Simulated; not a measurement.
# ZnGeSi2H2 at 3 levels of theory: results, times and hardware

ZnGeSi2H2 (SMILES [Si]1=[SiH][Zn][GeH]=1) has 6 atoms, and is taken here as neutral and with spin multiplicity 1. A run at the CCSD(T)/def2-SVP level (109 basis functions) needed 18 s, on 2 threads of an Arm Neoverse V2.

Neighbour distances include: Zn–Ge 2.44 Å, Ge–Si 2.35 Å, Zn–Si 2.40 Å, Si–Si 2.27 Å. Single points, run with an electronic-structure code. Each one ran with 2 threads of an Arm Neoverse V2.
- MP2 (def2-TZVPP, 224 functions; 24 frozen orbitals): 14 s; energy −4433.43126 hartree, correlation energy −1.31439 hartree
- CCSD(T) (def2-SVP, 109 functions; 24 frozen orbitals): 18 s; energy −4432.22314 hartree, correlation energy −0.81408 hartree

No ratio is drawn from the two times, since the runs differ in settings.

Another geometry was used too. Neighbour distances include: Zn–Ge 2.44 Å, Ge–Si 2.43 Å, Zn–Si 2.52 Å, Si–Si 2.29 Å. Single point, computed with an electronic-structure code. Settings: def2-SVP (109 functions); no search from other starts. r²SCAN-D4 took 3.9 s on 2 threads of an Arm Neoverse V2. Result: energy −4435.74675 hartree, HOMO–LUMO gap 2.23 eV.

The CCSD(T)/def2-SVP run was launched with `dft run input.yaml --threads 2 --pin off --max-ram 4350MiB --events-out events.jsonl --progress --plain --runs-dir runs`.

Times are wall-clock times, each measured once on a host shared with other jobs, which makes it rough. The times of the program are those of a development build of December 2026. Unless noted, its times include a search for a lower state from other starts. The results hold for the settings shown, and need not be converged.
